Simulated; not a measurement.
# Timings for C2H8CuNS: r²SCAN, CCSD(T) and more

C2H8CuNS has 13 atoms, and is taken here as neutral and with spin multiplicity 1. A run at the CCSD(T)/def2-SVP level (131 basis functions) took 53 s, on 2 threads of an Arm Neoverse V2.

Neighbour distances include: Cu–S 2.18 Å, Cu–N 1.81 Å, C–N 1.43 Å, S–H 1.36 Å. Single points, run with an electronic-structure code. Hardware for each run: 2 threads of an Arm Neoverse V2.

| Method | Basis | Energy (hartree) | Correlation energy (hartree) | Wall time | Notes |
| --- | --- | --- | --- | --- | --- |
| MP2 | def2-TZVPP (311 functions) | −2172.99955 | −1.66722 | 15 s | 13 frozen orbitals |
| CCSD(T) | def2-SVP (131 functions) | −2171.88359 | −1.07064 | 53 s | 13 frozen orbitals |

No ratio is drawn from the two times, since the runs differ in settings.

Another geometry was used too. Neighbour distances include: Cu–S 2.22 Å, Cu–N 1.81 Å, C–N 1.44 Å, S–H 1.34 Å. Single point, run with an electronic-structure code. Settings: def2-SVP (131 functions); no search from other starts. r²SCAN-D4 took 3.6 s on 2 threads of an Arm Neoverse V2. Result: energy −2173.89487 hartree, HOMO–LUMO gap 2.01 eV.

The CCSD(T)/def2-SVP run was launched with `dft run input.yaml --threads 2 --pin off --max-ram 6090MiB --events-out events.jsonl --progress --plain --runs-dir runs`.

Times are wall-clock times, each measured once on a host shared with other jobs, which makes it rough. The program was a development build of December 2026, and later builds may differ in speed. Unless noted, its times include a search for a lower state from other starts. Results belong to these settings; their convergence is not shown here.
